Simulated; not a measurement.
# MoNCl3 at 3 levels of theory: results, times and hardware

MoNCl3 has 5 atoms, and is taken here with a charge of +1 and with spin multiplicity 2. A run at the PBE0-D4/def2-TZVP level (182 basis functions) finished in 18 s, on 4 threads of an Arm Neoverse V1, building on an earlier run. Every run below took under a minute.

Neighbour distances: Mo–Cl 2.27 Å, Mo–N 1.62 Å. Single points, run with an electronic-structure code. Settings: def2-TZVP (182 functions); unrestricted; no search from other starts; core potential; started from an earlier run. Each one ran with 4 threads of an Arm Neoverse V1.

| Method | Energy (hartree) | Wall time |
| --- | --- | --- |
| PBE-D4 | −1502.84280 | 5.0 s |
| r²SCAN-D4 | −1503.33110 | 15 s |
| PBE0-D4 | −1502.85832 | 18 s |

No ratio to PBE-D4 is drawn for r²SCAN-D4 or PBE0-D4, because of a start from an earlier run.

The PBE0-D4 run was launched with `dft run in.yaml --threads 4 --pin off --events-out ev --progress --plain --max-ram 3916MiB`.

Times are wall-clock times, each measured once on a host shared with other jobs, which makes it rough. The times of the program are those of a development build of December 2026. The results hold for the settings shown, and need not be converged.
